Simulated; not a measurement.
# What PBEsol and HSE06 cost for C64N

The system is a supercell of composition C64N with a charge of −3 per cell. A run at the HSE06 level (65 atoms, 1×1×1 shifted k mesh) took 56 s, on 7 threads of an Arm Neoverse V2. Every run below took under a minute.

Starting cell: 65 atoms, edges of 7.108 Å, angles of 90°, 5.52 Å³ per atom. Relaxation of the atoms, computed with an electronic-structure code. Further output: populations. Settings: plane waves to 420 eV with PAW; a 1×1×1 shifted k mesh; no spin polarisation; symmetry off. PBEsol took 30 s on 7 threads of an Arm Neoverse V2. Result: gap 0.26 eV.

Cell: 65 atoms, edges of 7.108 Å, angles of 90°, 5.52 Å³ per atom. Its atoms' positions may differ from those above. Single point with forces, populations and analysis of states, run with an electronic-structure code. Settings: plane waves to 420 eV with PAW; a 1×1×1 shifted k mesh; no spin polarisation; symmetry off. HSE06 took 56 s on 7 threads of an Arm Neoverse V2. Result: gap 0.76 eV, largest force 0.421 eV/Å.

At one k point in this cell, the results of HSE06 may be off.

The HSE06 run was launched with `dft run in.yaml --threads 7 --pin off --max-ram 13300MiB --runs-dir r --events-out ev --progress --plain`.

Each time is the wall time of a single run on a host shared with other jobs, which makes it rough. The program was a development build of December 2026, and later builds may differ in speed. Gaps lie between the cell's highest filled and lowest empty level on the k mesh. The 1×1×1 mesh is coarse, and a denser one would cost more. Results belong to these settings; their convergence is not shown here.
